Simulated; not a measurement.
# Timings for YbIr2: PBE and r²SCAN

The system is a crystal of composition YbIr2. A run at the r²SCAN level (3 atoms, 12×12×10 k mesh) took 48 s, on 1 thread of an Arm Neoverse V1. Every run below took under a minute.

Starting cell: 3 atoms, space group P6/mmm, edges of 3.769, 3.769 and 4.171 Å, angles of 90°, 90° and 120°, 17.10 Å³ per atom. Relaxation of cell and atoms, computed with an electronic-structure code. Settings: plane waves to 420 eV with PAW; a 6×6×5 k mesh; no spin polarisation. PBE took 28 s on 1 thread of an Arm Neoverse V1. Result: relaxed volume 20.87 Å³/atom, no gap.

Another cell: 3 atoms, space group P6/mmm, edges of 4.231, 4.231 and 4.042 Å, angles of 90°, 90° and 120°, 20.89 Å³ per atom. Single point with forces and stress, computed with an electronic-structure code. Settings: plane waves to 500 eV with PAW; a 12×12×10 k mesh; no spin polarisation. r²SCAN took 48 s on 1 thread of an Arm Neoverse V1. Result: no gap, pressure −3.3 GPa.

The r²SCAN run was launched with `dft run input.yaml --threads 1 --pin off --max-ram 2560MiB --backend cpu --events-out ev --progress --plain --runs-dir out`.

Times are wall-clock times, each measured once on a shared host, where other jobs can slow it. The program was a development build of December 2026, and later builds may differ in speed. The results hold for the settings shown, and need not be converged.
